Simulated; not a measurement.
# The cost of calculations on CH5BrGeO

CH5BrGeO (SMILES [CH3][GeH]([OH])[Br]) has 9 atoms, and is taken here as neutral and with spin multiplicity 1. A run at the CCSD(T)/def2-TZVPP level (228 basis functions) needed 3.7 min, on 4 threads of an Arm Neoverse V1. Every run below took under five minutes.

Neighbour distances include: Ge–Br 2.32 Å, Ge–O 1.77 Å, Ge–C 1.94 Å, Ge–H 1.53 Å. Single points, run with an electronic-structure code. Hardware for each run: 4 threads of an Arm Neoverse V1.

| Method | Basis | Energy (hartree) | Correlation energy (hartree) | HOMO–LUMO gap (eV) | Dipole (D) | Wall time | Notes |
| --- | --- | --- | --- | --- | --- | --- | --- |
| BLYP-D4 | def2-TZVPP (228 functions) | −4767.68317 | – | 5.78 | – | 2.2 s |  |
| revPBE-D4 | def2-TZVPP (228 functions) | −4767.22708 | – | 5.94 | – | 2.2 s |  |
| B97M-V | def2-TZVPP (228 functions) | −4766.75868 | – | 6.67 | – | 9.5 s |  |
| r²SCAN-D4 | def2-TZVPP (228 functions) | −4767.54807 | – | 6.54 | 2.29 | 5.0 s | also forces |
| HSE06-D4 | def2-TZVPP (228 functions) | −4766.94544 | – | 7.37 | – | 3.9 s |  |
| PBE0-D4 | def2-TZVPP (228 functions) | −4766.94673 | – | 8.14 | – | 3.6 s |  |
| ωB97X-V | def2-TZVPP (228 functions) | −4767.16923 | – | 12.63 | – | 9.0 s |  |
| PBE-QIDH | def2-TZVPP (228 functions) | −4766.29422 | – | – | – | 6.5 s | 20 frozen orbitals |
| MP2 | def2-QZVPP (442 functions) | −4765.22450 | −1.56395 | – | – | 24 s | 20 frozen orbitals |
| RPA@PBE | def2-TZVPP (228 functions) | −4764.97198 | −1.47418 | – | – | 6.0 s | 20 frozen orbitals |
| CCSD(T) | def2-TZVPP (228 functions) | −4764.57117 | −1.00752 | – | – | 3.7 min | 20 frozen orbitals |

With matching settings and hardware, PBE-QIDH/def2-TZVPP took about 3.0 times as long as BLYP-D4/def2-TZVPP, RPA@PBE/def2-TZVPP about 2.8 times and CCSD(T)/def2-TZVPP about 100 times. No ratio to BLYP-D4/def2-TZVPP is drawn for r²SCAN-D4/def2-TZVPP or MP2/def2-QZVPP, since the runs differ in settings.

The CCSD(T)/def2-TZVPP run was launched with `dft run in.yaml --threads 4 --pin off --events-out ev --progress --plain --max-ram 10444MiB`.

Times are wall-clock times, each measured once on a host shared with other jobs, which makes it rough. The program was a development build of December 2026, and later builds may differ in speed. Unless noted, its times include a search for a lower state from other starts. Results belong to these settings; their convergence is not shown here.
